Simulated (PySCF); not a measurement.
# C9H8: results and run times by method

C9H8 (SMILES C#CC1C2C=CC1C=C2) has 17 atoms, and is taken here as neutral and with spin multiplicity 1. A TDDFT calculation at the PBE0/def2-SVPD level (244 basis functions) needed 37 s in PySCF, on 1 thread of an Intel Xeon 6975P-C (Granite Rapids). Every run below took under five minutes.

Neighbour distances: C–C 1.20 to 1.55 Å, C–H 1.05 to 1.09 Å. TDDFT calculation with polarisability and fields on a grid, run with PySCF 2.14.0 (with in-house routines). Settings: def2-SVPD (244 functions); density fitting. PBE0 (6 singlets and 2 triplets) took 37 s on 1 thread of an Intel Xeon 6975P-C (Granite Rapids). Result: lowest singlet excitation 4.77 eV, HOMO–LUMO gap 5.91 eV.

Neighbour distances: C–C 1.20 to 1.55 Å, C–H 1.05 to 1.09 Å. NMR calculation with fields on a grid, computed with PySCF 2.14.0 (with in-house routines). Settings: pcSseg-1 (193 functions); density fitting. HCTH407 took 62 s on 1 thread of an Arm Neoverse V2. Result: mean C shielding 80.8 ppm, mean H shielding 26.77 ppm, HOMO–LUMO gap 3.97 eV.

Each time is the wall time of a single run on a host shared with other jobs, which makes it rough. The results hold for the settings shown, and need not be converged.
